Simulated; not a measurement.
# K4Be3O5: results and run times by method

The system is a periodic cell of composition K4Be3O5. A run at the r²SCAN level (24 atoms, 4×4×3 k mesh) took 53 s, on 1 thread of an Intel Xeon 6975P-C (Granite Rapids). Every run below took under a minute.

Cell: 24 atoms, space group C2/c, edges of 6.286, 6.286 and 10.722 Å, angles of 112.6°, 112.6° and 70.2°, 14.66 Å³ per atom. Single points with forces, stress, populations and field gradients, run with an electronic-structure code. Settings: a 4×4×3 k mesh; no spin polarisation. Each run used 1 thread of an Intel Xeon 6975P-C (Granite Rapids).
- PBE (plane waves to 420 eV with PAW): 26 s; gap 3.40 eV, pressure 2.1 GPa, largest force 0.160 eV/Å
- r²SCAN (plane waves to 500 eV with PAW): 53 s; gap 3.92 eV, pressure −0.3 GPa, largest force 0.089 eV/Å

No ratio is drawn from the two times, since the runs differ in settings.

The r²SCAN run was launched with `dft run input.yaml --threads 1 --pin off --max-ram 2560MiB --backend cpu --events-out ev --progress --plain --runs-dir out`.

Each time is the wall time of a single run on a host shared with other jobs, which makes it rough. The times of the program are those of a development build of December 2026. Gaps are read on the k mesh, which can miss the band edges. Results belong to these settings; their convergence is not shown here.
